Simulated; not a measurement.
# How long does r²SCAN take for Sr4AuN3?

The system is a crystal of composition Sr4AuN3. A run at the r²SCAN level (8 atoms, 6×6×4 k mesh) took 62 s, on 1 thread of an Intel Xeon at 2.5 GHz (Skylake/Cascade Lake). Every run below took under five minutes.

Cell: 8 atoms, space group P4/mmm, edges of 4.912, 4.912 and 8.316 Å, angles of 90°, 25.09 Å³ per atom. Single points with forces and stress, computed with an electronic-structure code. Settings: no spin polarisation. Each run used 1 thread of an Intel Xeon at 2.5 GHz (Skylake/Cascade Lake).
- PBE (plane waves to 420 eV with PAW; 4×4×4 mesh): 19 s; no gap, pressure −0.2 GPa, largest force 0.039 eV/Å
- r²SCAN (plane waves to 500 eV with PAW; 6×6×4 mesh): 62 s; no gap, pressure −0.9 GPa, largest force 0.115 eV/Å

No ratio is drawn from the two times, since the runs differ in settings.

The r²SCAN run was launched with `dft run input.yaml --threads 1 --pin off --max-ram 2560MiB --backend cpu --events-out ev --progress --plain --runs-dir out`.

Each time is the wall time of a single run on a shared host, where other jobs can slow it. The program was a development build of December 2026, and later builds may differ in speed. The results hold for the settings shown, and need not be converged.
